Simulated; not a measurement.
# C2H8Ge2 at 2 levels of theory: results, times and hardware

C2H8Ge2 (SMILES [GeH][CH2][CH2][GeH3]) has 12 atoms, and is taken here as neutral and with spin multiplicity 1. A run at the r²SCAN-D4/def2-SVP level (132 basis functions) needed 1.3 s, on 2 threads of an Intel Xeon 6975P-C (Granite Rapids). Every run below took under ten seconds.

Neighbour distances: Ge–C 1.97 to 2.03 Å, C–C 1.53 Å, Ge–H 1.50 to 1.63 Å, C–H 1.09 to 1.10 Å. Single points, run with an electronic-structure code. Each one ran with 2 threads of an Intel Xeon 6975P-C (Granite Rapids).

| Method | Basis | Energy (hartree) | Wall time | Notes |
| --- | --- | --- | --- | --- |
| r²SCAN-D4 | def2-SVP (132 functions) | −4234.32392 | 1.3 s | no search from other starts |
| HF | STO-3G (54 functions) | −4182.93343 | 0.24 s |  |

No ratio is drawn from the two times, since the runs differ in settings.

The r²SCAN-D4/def2-SVP run was launched with `dft run input.yaml --threads 2 --pin off --max-ram 4350MiB --events-out events.jsonl --progress --plain --runs-dir runs`.

Times are wall-clock times, each measured once on a shared host, where other jobs can slow it. The times of the program are those of a development build of December 2026. Unless noted, its times include a search for a lower state from other starts. The results hold for the settings shown, and need not be converged.
